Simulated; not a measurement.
# How long does r²SCAN take for CH6AlCuN?

CH6AlCuN has 10 atoms, and is taken here with a charge of +1 and with spin multiplicity 1. A run at the r²SCAN-D4/def2-SVP level (107 basis functions) took 2.2 s, on 2 threads of an Intel Xeon Platinum 8259CL (Cascade Lake). Every run below took under ten seconds.

Neighbour distances include: Cu–Al 2.56 Å, Cu–N 2.12 Å, Al–N 1.84 Å, C–N 1.49 Å. Single points, computed with an electronic-structure code. Hardware for each run: 2 threads of an Intel Xeon Platinum 8259CL (Cascade Lake).

| Method | Basis | Energy (hartree) | HOMO–LUMO gap (eV) | Wall time | Notes |
| --- | --- | --- | --- | --- | --- |
| r²SCAN-D4 | def2-SVP (107 functions) | −1978.69936 | 2.56 | 2.2 s | no search from other starts |
| HF | STO-3G (43 functions) | −1953.83603 | – | 1.8 s |  |

No cost ratio is given, since the runs differ in settings.

The r²SCAN-D4/def2-SVP run was launched with `dft run input.yaml --threads 2 --pin off --max-ram 4350MiB --events-out events.jsonl --progress --plain --runs-dir runs`.

Times are wall-clock times, each measured once on a shared host, where other jobs can slow it. The program was a development build of December 2026, and later builds may differ in speed. Unless noted, its times include a search for a lower state from other starts. The results hold for the settings shown, and need not be converged.
